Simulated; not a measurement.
Timings for C2CaN: HF and r²SCAN

C2CaN has 4 atoms, and is taken here as neutral and with spin multiplicity 2. A run at the r²SCAN-D4/def2-SVP level (66 basis functions) finished in 3.3 s, on 2 threads of an Arm Neoverse V1.

Neighbour distances: Ca–N 2.93 Å, Ca–C 2.32 Å, C–N 1.29 Å. Single points, computed with an electronic-structure code. Settings: unrestricted. Each one ran with 2 threads of an Arm Neoverse V1.

Method     Basis                    Energy (hartree)  Wall time  Notes
r²SCAN-D4  def2-SVP (66 functions)  −808.03415        3.3 s      no search from other starts
HF         STO-3G (28 functions)    −798.27780        1.0 s

No cost ratio is given, since the runs differ in settings. ⟨S²⟩ of the unrestricted determinant reaches 1.89, against 0.75 for a pure spin state.

The r²SCAN-D4/def2-SVP run was launched with:
    dft run input.yaml --threads 2 --pin off --max-ram 4350MiB --events-out events.jsonl --progress --plain --runs-dir runs

Each time is the wall time of a single run on a host shared with other jobs, which makes it rough. The times of the program are those of a development build of December 2026. Unless noted, its times include a search for a lower state from other starts. Results belong to these settings; their convergence is not shown here.
